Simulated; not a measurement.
# Ba4Te5 at 5 levels of theory: results, times and hardware

Ba4Te5 has 9 atoms, and is taken here with a charge of −1 and with spin multiplicity 2. A run at the MP2/def2-SVPD level (307 basis functions) needed 78 s, on 4 threads of an Arm Neoverse V1, building on an earlier run. Every run below took under five minutes.

Neighbour distances: Ba–Ba 4.09 to 4.61 Å, Ba–Te 3.23 to 3.47 Å, Te–Te 3.40 Å. Single points, run with an electronic-structure code. Settings: unrestricted; no search from other starts; core potential; started from an earlier run. Each one ran with 4 threads of an Arm Neoverse V1.

| Method | Basis | Energy (hartree) | Correlation energy (hartree) | Wall time | Notes |
| --- | --- | --- | --- | --- | --- |
| PBE-D4 | def2-SVPD (307 functions) | −1442.70075 | – | 48 s |  |
| r²SCAN-D4 | def2-SVP (250 functions) | −1443.22822 | – | 59 s |  |
| B3LYP-D4 | def2-SVP (250 functions) | −1443.14600 | – | 45 s |  |
| PBE0-D4 | def2-SVPD (307 functions) | −1442.72809 | – | 70 s |  |
| MP2 | def2-SVPD (307 functions) | −1437.18023 | −1.13914 | 78 s | 20 frozen orbitals |

No ratio to PBE-D4/def2-SVPD is drawn for the higher levels, because of different settings or a start from an earlier run.

The MP2/def2-SVPD run was launched with `dft run in.yaml --threads 4 --pin off --events-out ev --progress --plain --max-ram 6963MiB`.

Each time is the wall time of a single run on a shared host, where other jobs can slow it. The times of the program are those of a development build of December 2026. Results belong to these settings; their convergence is not shown here.
